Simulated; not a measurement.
# What r²SCAN and CCSD(T) cost for AlSiH2O2

AlSiH2O2 (SMILES [O]1[AlH-]2[OH+][Si]12) has 6 atoms, and is taken here as neutral and with spin multiplicity 2. A run at the CCSD(T)/def2-SVP level (74 basis functions) took 22 s, on 1 thread of an AMD EPYC (Zen 3). Every run below took under a minute.

Neighbour distances include: Al–Si 2.73 Å, Si–O 1.62 to 1.80 Å, Al–O 1.83 to 2.00 Å, Al–H 1.61 Å. Single points, run with an electronic-structure code. Settings: unrestricted. Each run used 1 thread of an AMD EPYC (Zen 3).
- MP2 (def2-TZVPP, 174 functions; 12 frozen orbitals): 26 s; energy −682.55962 hartree, correlation energy −0.63548 hartree
- CCSD(T) (def2-SVP, 74 functions; 12 frozen orbitals): 22 s; energy −682.07659 hartree, correlation energy −0.53803 hartree

No ratio is drawn from the two times, since the runs differ in settings.

Another geometry was used too. Neighbour distances include: Al–Si 2.69 Å, Si–O 1.59 to 1.74 Å, Al–O 1.77 to 2.13 Å, Al–H 1.59 Å. Single point, run with an electronic-structure code. Settings: def2-SVP (74 functions); unrestricted; no search from other starts. r²SCAN-D4 took 7.8 s on 1 thread of an AMD EPYC (Zen 3). Result: energy −683.22743 hartree.

The CCSD(T)/def2-SVP run was launched with `dft run input.yaml --threads 1 --pin off --max-ram 2610MiB --events-out events.jsonl --progress --plain --runs-dir runs`.

Each time is the wall time of a single run on a shared host, where other jobs can slow it. The times of the program are those of a development build of December 2026. Unless noted, its times include a search for a lower state from other starts. The results hold for the settings shown, and need not be converged.
